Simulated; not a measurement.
# The cost of calculations on CH6SZn

CH6SZn has 9 atoms, and is taken here as neutral and with spin multiplicity 1. A run at the CCSD(T)/def2-TZVPP level (221 basis functions) finished in 79 s, on 4 threads of an Intel Xeon at 2.5 GHz. Every run below took under five minutes.

Neighbour distances include: Zn–S 2.51 Å, Zn–C 1.94 Å, Zn–H 1.72 to 1.84 Å, S–H 1.34 to 1.65 Å. The geometry comes from a search for a transition state. Single points, run with an electronic-structure code. Each run used 4 threads of an Intel Xeon at 2.5 GHz.

| Method | Basis | Energy (hartree) | Correlation energy (hartree) | HOMO–LUMO gap (eV) | Wall time | Notes |
| --- | --- | --- | --- | --- | --- | --- |
| BLYP-D4 | def2-TZVPP (221 functions) | −2219.34695 | – | – | 3.6 s |  |
| PBE-D4 | def2-TZVPP (221 functions) | −2218.79018 | – | – | 3.4 s |  |
| B97M-V | def2-TZVPP (221 functions) | −2218.82877 | – | – | 10 s |  |
| r²SCAN-D4 | def2-TZVPP (221 functions) | −2219.22047 | – | – | 6.0 s |  |
| HF | STO-3G (38 functions) | −2191.13713 | – | – | 1.0 s |  |
| B3LYP-D4 | def2-TZVPP (221 functions) | −2219.36973 | – | – | 4.4 s |  |
| PBE0-D4 | def2-TZVPP (221 functions) | −2218.84658 | – | 6.39 | 5.5 s |  |
| ωB97M-V | def2-TZVPP (221 functions) | −2219.11871 | – | – | 11 s |  |
| PBE-QIDH | def2-TZVPP (221 functions) | −2218.50174 | – | – | 8.5 s | 15 frozen orbitals |
| MP2 | def2-QZVPP (407 functions) | −2217.68643 | −0.98358 | – | 25 s | 15 frozen orbitals |
| RPA@PBE | def2-TZVPP (221 functions) | −2217.93991 | −1.35785 | – | 6.5 s | 15 frozen orbitals |
| CCSD(T) | def2-TZVPP (221 functions) | −2217.59030 | −0.94287 | – | 79 s | 15 frozen orbitals |

At the same numerical settings on the same kind of machine, PBE-QIDH/def2-TZVPP took about 2.5 times as long as PBE-D4/def2-TZVPP, RPA@PBE/def2-TZVPP about 1.9 times and CCSD(T)/def2-TZVPP about 23 times. No ratio to PBE-D4/def2-TZVPP is drawn for MP2/def2-QZVPP, since the runs differ in settings.

The CCSD(T)/def2-TZVPP run was launched with `dft run in.yaml --threads 4 --pin off --events-out ev --progress --plain --max-ram 9574MiB`.

Times are wall-clock times, each measured once on a shared host, where other jobs can slow it. The times of the program are those of a development build of December 2026. Unless noted, its times include a search for a lower state from other starts. Results belong to these settings; their convergence is not shown here.
